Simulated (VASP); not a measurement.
# SiO2 at 5 levels of theory: results, times and hardware

The system is a crystal of composition SiO2. A run at the HSE06 level (6 atoms, 4×4×4 k mesh) finished in 61 min in VASP, with 1 MPI rank on an Intel Xeon Platinum 8375C (Ice Lake).

Cell: 6 atoms, space group I4/mcm, edges of 4.611 Å, angles of 105°, 104.9° and 118.9°, 12.32 Å³ per atom. Single points with forces and stress, computed with VASP 6.6.1. Settings: no spin polarisation.

| Method | Basis | k mesh | Gap (eV) | Pressure (GPa) | Largest force (eV/Å) | Wall time | Hardware | Notes |
| --- | --- | --- | --- | --- | --- | --- | --- | --- |
| PBE | PAW (O, Si), 600 eV | 4×4×4 | 4.98 | 6.8 | 0.624 | 29 s | 1 MPI rank, AMD EPYC 9R45 (Zen 5) |  |
| r²SCAN+rVV10 | PAW (O, Si), 660 eV | 6×6×6 | 5.63 | 0.3 | 0.087 | 6.3 min | 1 MPI rank, AMD EPYC 9R45 (Zen 5) | also fields on a grid |
| HF | PAW (O, Si), 520 eV | 4×4×4 | 15.83 | −5.7 | 1.710 | 64 min | 1 MPI rank, Intel Xeon 6975P-C (Granite Rapids) |  |
| HSE06 | PAW (O, Si), 520 eV | 4×4×4 | 6.82 | 0.9 | 0.215 | 61 min | 1 MPI rank, Intel Xeon Platinum 8375C (Ice Lake) |  |
| PBE0 | PAW (O, Si), 520 eV | 4×4×4 | 7.60 | 0.8 | 0.218 | 91 min | 1 MPI rank, Intel Xeon Platinum 8259CL (Cascade Lake) | also fields on a grid |

No ratio to PBE is drawn for r²SCAN+rVV10, HSE06 or PBE0, since the runs differ in hardware or settings. The times of r²SCAN+rVV10, HF, HSE06 and PBE0 include a first step with PBE, which took 64 s, 15 s, 24 s and 48 s. A busy host probably lengthened the run of HF.

Starting cell: 6 atoms, edges of 4.696 Å, angles of 105.2°, 104.1° and 119.7°, 12.96 Å³ per atom. Relaxation of cell and atoms, computed with VASP 6.6.1. Settings: plane waves to 660 eV with PAW (O, Si); a 6×6×6 k mesh; no spin polarisation. r²SCAN+rVV10 took 1.8 h with 1 MPI rank on an AMD EPYC 7R43 (Zen 3). Result: relaxed volume 12.14 Å³/atom, gap 5.59 eV.

The time of r²SCAN+rVV10 includes a first relaxation with PBE, which took 21 min.

Each step of the HSE06 run was launched with `mpirun -np 1 vasp_std > vasp.out`.

Times are wall-clock times, each measured once on a shared host, where other jobs can slow it. Gaps are read on the k mesh, which can miss the band edges. Results belong to these settings; their convergence is not shown here.
